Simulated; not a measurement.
# The cost of calculations on Li7O4

Li7O4 has 11 atoms, and is taken here as neutral and with spin multiplicity 2. A run at the CCSD(T)/def2-SVP level (119 basis functions) needed 40 s, on 4 threads of an Intel Xeon 6975P-C (Granite Rapids), building on an earlier run. Every run below took under a minute.

Neighbour distances: Li–O 1.63 to 1.96 Å, Li–Li 2.21 to 3.15 Å. Single points, computed with an electronic-structure code. Settings: unrestricted; no search from other starts. Each run used 4 threads of an Intel Xeon 6975P-C (Granite Rapids).

| Method | Basis | Energy (hartree) | Correlation energy (hartree) | Dipole (D) | Wall time | Notes |
| --- | --- | --- | --- | --- | --- | --- |
| BLYP-D4 | def2-TZVP (222 functions) | −354.01206 | – | – | 2.5 s | started from an earlier run |
| PBE-D4 | def2-TZVP (222 functions) | −353.55468 | – | 7.60 | 2.7 s | started from an earlier run; also forces |
| r²SCAN-D4 | def2-TZVP (222 functions) | −353.83636 | – | – | 4.0 s | started from an earlier run |
| HF | STO-3G (55 functions) | −347.31403 | – | – | 0.55 s |  |
| PBE0-D4 | def2-TZVP (222 functions) | −353.54534 | – | – | 4.0 s | started from an earlier run |
| ωB97X-V | def2-TZVP (222 functions) | −353.85512 | – | – | 22 s | started from an earlier run |
| B2PLYP | def2-TZVP (222 functions) | −353.79429 | – | – | 7.0 s | 4 frozen orbitals; started from an earlier run |
| MP2 | def2-TZVP (222 functions) | −353.28660 | −1.26874 | – | 3.4 s | 4 frozen orbitals; started from an earlier run |
| CCSD(T) | def2-SVP (119 functions) | −352.50492 | −0.87732 | – | 40 s | 4 frozen orbitals; started from an earlier run |

No ratio to PBE-D4/def2-TZVP is drawn for the higher levels, since the runs differ in settings. ⟨S²⟩ of the unrestricted determinant reaches 1.18, against 0.75 for a pure spin state. The T1 diagnostic reaches 0.046, so coupled cluster is less dependable here than usual.

The CCSD(T)/def2-SVP run was launched with `dft run in.yaml --threads 4 --pin off --events-out ev --progress --plain --max-ram 4787MiB`.

Times are wall-clock times, each measured once on a shared host, where other jobs can slow it. The program was a development build of December 2026, and later builds may differ in speed. The results hold for the settings shown, and need not be converged.
